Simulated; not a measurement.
# Timings for TiO: PBE, CCSDT(Q) and more

TiO has 2 atoms, and is taken here with a charge of +1 and with spin multiplicity 6, which need not be its ground state. A run at the CCSDT(Q)/def2-TZVPP level (95 basis functions) needed 2.5 min, on one NVIDIA H100 GPU and 2 threads of an AMD EPYC 7R13 (Zen 3). Every run below took under ten minutes.

Neighbour distances: Ti–O 1.90 Å. Single points, computed with an electronic-structure code.

| Method | Basis | Energy (hartree) | Correlation energy (hartree) | Wall time | Hardware | Notes |
| --- | --- | --- | --- | --- | --- | --- |
| BLYP | def2-TZVPP (95 functions) | −924.20584 | – | 24 s | 1 × NVIDIA H100 + 2 threads, AMD EPYC 7R13 (Zen 3) | unrestricted |
| PBE | def2-TZVPP (95 functions) | −923.87900 | – | 11 s | 1 × NVIDIA H100 + 2 threads, AMD EPYC 7R13 (Zen 3) | unrestricted |
| r²SCAN | def2-TZVPP (95 functions) | −924.13226 | – | 14 s | 1 × NVIDIA H100 + 2 threads, AMD EPYC 7R13 (Zen 3) | unrestricted |
| HF | def2-TZVPP (95 functions) | −922.97520 | – | 13 s | 1 thread, AMD EPYC 7R13 (Zen 3) | unrestricted |
| B3LYP | def2-TZVPP (95 functions) | −924.21052 | – | 10 s | 1 × NVIDIA H100 + 2 threads, AMD EPYC 7R13 (Zen 3) | unrestricted |
| PBE0 | def2-TZVPP (95 functions) | −923.92330 | – | 12 s | 1 × NVIDIA H100 + 2 threads, AMD EPYC 7R13 (Zen 3) | unrestricted |
| ωB97M-V | def2-TZVPP (95 functions) | −924.12321 | – | 15 s | 1 × NVIDIA H100 + 2 threads, AMD EPYC 7R13 (Zen 3) | unrestricted |
| B2PLYP | def2-TZVPP (95 functions) | −923.90304 | – | 8.0 s | 1 × NVIDIA H100 + 2 threads, AMD EPYC 7R13 (Zen 3) | 10 frozen orbitals; unrestricted |
| RPA@PBE | def2-TZVPP (95 functions) | −923.30682 | −0.36523 | 32 s | 1 × NVIDIA H100 + 2 threads, AMD EPYC 7R13 (Zen 3) | 10 frozen orbitals; unrestricted |
| CCSD(T) | def2-TZVPP (95 functions) | −923.16540 | −0.19019 | 18 s | 1 × NVIDIA H100 + 2 threads, AMD EPYC 7R13 (Zen 3) | 10 frozen orbitals; unrestricted |
| CCSDT(Q) | def2-TZVPP (95 functions) | −923.16628 | −0.19106 | 2.5 min | 1 × NVIDIA H100 + 2 threads, AMD EPYC 7R13 (Zen 3) | 10 frozen orbitals; unrestricted |
| CCSDTQ | def2-SVP (45 functions) | −922.90460 | −0.14557 | 4.9 min | 1 × NVIDIA H100 + 2 threads, AMD EPYC 7R13 (Zen 3) | 10 frozen orbitals; restricted open-shell |

No ratio to PBE/def2-TZVPP is drawn for the higher levels, because of different settings or searches for a lower state. CCSDT(Q)/def2-TZVPP lies 0.88 millihartree below CCSD(T)/def2-TZVPP.

Another geometry was used too. Neighbour distances: Ti–O 1.84 Å. Single points, run with an electronic-structure code. Settings: unrestricted.

| Method | Basis | Energy (hartree) | Correlation energy (hartree) | Wall time | Hardware | Notes |
| --- | --- | --- | --- | --- | --- | --- |
| PBE | def2-QZVPP (150 functions) | −923.88887 | – | 11 s | 1 × NVIDIA H100 + 2 threads, AMD EPYC 7R13 (Zen 3) |  |
| MP2 | def2-SVP (45 functions) | −923.01457 | −0.26389 | 6.5 s | 1 thread, Arm Neoverse V1 | no frozen orbitals; also forces |

No cost ratio is given, since the runs differ in hardware and settings.

The CCSDT(Q)/def2-TZVPP run was launched with `dft run in.yaml --threads 2 --pin off --events-out ev --progress --plain --max-ram 24576MiB --backend cuda --devices 0, --max-vram 18GiB`.

Each time is the wall time of a single run on a host shared with other jobs, which makes it rough. Other jobs may have used the GPU too. The program was a development build of December 2026, and later builds may differ in speed. Unless noted, its times include a search for a lower state from other starts. The results hold for the settings shown, and need not be converged.
